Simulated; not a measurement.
The cost of calculations on C4H8BClO2

C4H8BClO2 (SMILES C=CC(C)OB(O)Cl) has 16 atoms, and is taken here as neutral and with spin multiplicity 1. A run at the CCSD(T)/def2-SVP level (156 basis functions) finished in 42 s, on 4 threads of an Intel Xeon Platinum 8375C (Ice Lake). Every run below took under a minute.

Neighbour distances include: B–Cl 1.79 Å, C–O 1.44 Å, B–O 1.35 Å, C–C 1.33 to 1.52 Å. Single points, run with an electronic-structure code. Each run used 4 threads of an Intel Xeon Platinum 8375C (Ice Lake).

Method   Basis                       Energy (hartree)  Correlation energy (hartree)  Wall time  Notes
MP2      def2-TZVPP (371 functions)  −791.74314        −1.42246                      14 s       12 frozen orbitals
CCSD(T)  def2-SVP (156 functions)    −791.01832        −1.23319                      42 s       12 frozen orbitals

No ratio is drawn from the two times, since the runs differ in settings.

Another geometry was used too. Neighbour distances include: B–Cl 1.73 Å, C–O 1.43 Å, B–O 1.34 to 1.35 Å, C–C 1.32 to 1.53 Å. Single point, run with an electronic-structure code. Settings: def2-SVP (156 functions); no search from other starts. r²SCAN-D4 took 2.1 s on 4 threads of an Intel Xeon Platinum 8375C (Ice Lake). Result: energy −792.25706 hartree.

The CCSD(T)/def2-SVP run was launched with:
    dft run input.yaml --threads 4 --pin off --max-ram 7830MiB --events-out events.jsonl --progress --plain --runs-dir runs

Each time is the wall time of a single run on a host shared with other jobs, which makes it rough. The times of the program are those of a development build of December 2026. Unless noted, its times include a search for a lower state from other starts. The results hold for the settings shown, and need not be converged.
